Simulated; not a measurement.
# CH6BISi: results and run times by method

CH6BISi has 10 atoms, and is taken here as neutral and with spin multiplicity 1. A run at the r²SCAN-D4/def2-SVP level (102 basis functions) finished in 1.7 s, on 2 threads of an Intel Xeon at 2.7 GHz. Every run below took under ten seconds.

Neighbour distances include: Si–I 2.71 Å, B–I 2.39 Å, Si–C 1.90 Å, B–Si 1.93 Å. Single points, computed with an electronic-structure code. Each one ran with 2 threads of an Intel Xeon at 2.7 GHz.
- r²SCAN-D4 (def2-SVP, 102 functions; no search from other starts; core potential): 1.7 s; energy −653.67002 hartree
- HF (STO-3G, 52 functions): 0.55 s; energy −7201.59545 hartree

No cost ratio is given, since the runs differ in settings.

The r²SCAN-D4/def2-SVP run was launched with `dft run input.yaml --threads 2 --pin off --max-ram 4350MiB --events-out events.jsonl --progress --plain --runs-dir runs`.

Times are wall-clock times, each measured once on a shared host, where other jobs can slow it. The program was a development build of December 2026, and later builds may differ in speed. Unless noted, its times include a search for a lower state from other starts. Results belong to these settings; their convergence is not shown here.
